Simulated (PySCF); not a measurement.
# The cost of calculations on CH7N3OSi2

CH7N3OSi2 has 14 atoms, and is taken here as neutral and with spin multiplicity 1. An NMR calculation at the PBE0/pcSseg-1 level (168 basis functions) took 21 s in PySCF, on 1 thread of an Arm Neoverse V2. Every run below took under a minute.

Neighbour distances include: Si–Si 2.63 Å, Si–N 1.71 to 1.77 Å, C–O 1.21 Å, C–N 1.33 Å. NMR calculations, computed with PySCF 2.14.0 (with in-house routines). Settings: density fitting. Each run used 1 thread of an Arm Neoverse V2.

| Method | Basis | Mean C shielding (ppm) | Mean H shielding (ppm) | HOMO–LUMO gap (eV) | Wall time | Notes |
| --- | --- | --- | --- | --- | --- | --- |
| CAM-B3LYP | ANO-RCC-VDZP (141 functions) | 24.1 | 27.56 | 9.15 | 40 s |  |
| PBE0 | pcSseg-1 (168 functions) | 19.5 | 27.52 | 6.89 | 21 s | also field gradients |

No ratio is drawn from the two times, since the runs differ in settings.

Each time is the wall time of a single run on a shared host, where other jobs can slow it. Results belong to these settings; their convergence is not shown here.
